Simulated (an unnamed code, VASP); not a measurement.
# The cost of calculations on WCl4

The system is a periodic cell of composition WCl4. A relaxation of cell and atoms at the r²SCAN+rVV10 level (10 atoms, 4×4×4 k mesh) took 3.3 min in the unnamed code, on 4 threads of an Intel Xeon Platinum 8488C (Sapphire Rapids).

Starting cell: 10 atoms, space group P-1, edges of 5.885, 6.385 and 8.117 Å, angles of 103.1°, 110.2° and 90°, 27.78 Å³ per atom. Relaxation of cell and atoms, run with the unnamed code. Settings: plane waves to 500 eV with PAW; a 4×4×4 k mesh; no spin polarisation. r²SCAN+rVV10 took 3.3 min on 4 threads of an Intel Xeon Platinum 8488C (Sapphire Rapids). Result: relaxed volume 26.97 Å³/atom, no gap.

The cell is the same as at the start above. Single point with forces, stress and fields on a grid, run with VASP 6.6.1. Settings: plane waves to 500 eV with PAW (Cl, W_sv); a 4×4×4 k mesh; no spin polarisation; PBEsol with 1 MPI rank on an Intel Xeon. Result: no gap, pressure 0.0 GPa, largest force 0.021 eV/Å.

The r²SCAN+rVV10 run was launched with `dft run input.yaml --threads 4 --pin off --max-ram 4608MiB --backend cpu --events-out ev --progress --plain --runs-dir out`.

Times are wall-clock times, each measured once on a host shared with other jobs, which makes it rough. The unnamed code was a development build of December 2026, and later builds may differ in speed. Results belong to these settings; their convergence is not shown here.
